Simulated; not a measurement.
# Timings for NH2SO: r²SCAN, CCSD(T) and more

NH2SO (SMILES NS[O]) has 5 atoms, and is taken here as neutral and with spin multiplicity 2. A run at the CCSD(T)/def2-TZVP level (111 basis functions) finished in 64 s, on 1 thread of an Arm Neoverse N1. Every run below took under five minutes.

Neighbour distances: S–O 1.52 Å, N–S 1.71 Å, N–H 1.02 Å. Single points, computed with an electronic-structure code. Settings: unrestricted. Hardware for each run: 1 thread of an Arm Neoverse N1.

| Method | Basis | Energy (hartree) | Correlation energy (hartree) | Dipole (D) | Wall time | Notes |
| --- | --- | --- | --- | --- | --- | --- |
| PBE0 | def2-TZVPD (141 functions) | −529.12514 | – | 2.24 | 9.9 s | also forces |
| CCSD(T) | def2-TZVP (111 functions) | −528.68346 | −0.65072 | – | 64 s | 7 frozen orbitals |

No ratio is drawn from the two times, since the runs differ in settings.

Another geometry was used too. Neighbour distances: S–O 1.46 Å, N–S 1.70 Å, N–H 1.01 Å. Single point, run with an electronic-structure code. Settings: def2-SVP (56 functions); unrestricted; no search from other starts. r²SCAN-D4 took 3.3 s on 1 thread of an Intel Xeon at 2.5 GHz (Skylake/Cascade Lake). Result: energy −528.98760 hartree.

The CCSD(T)/def2-TZVP run was launched with `dft run input.yaml --threads 1 --pin off --max-ram 2610MiB --events-out events.jsonl --progress --plain --runs-dir runs`.

Times are wall-clock times, each measured once on a host shared with other jobs, which makes it rough. The times of the program are those of a development build of December 2026. Unless noted, its times include a search for a lower state from other starts. Results belong to these settings; their convergence is not shown here.
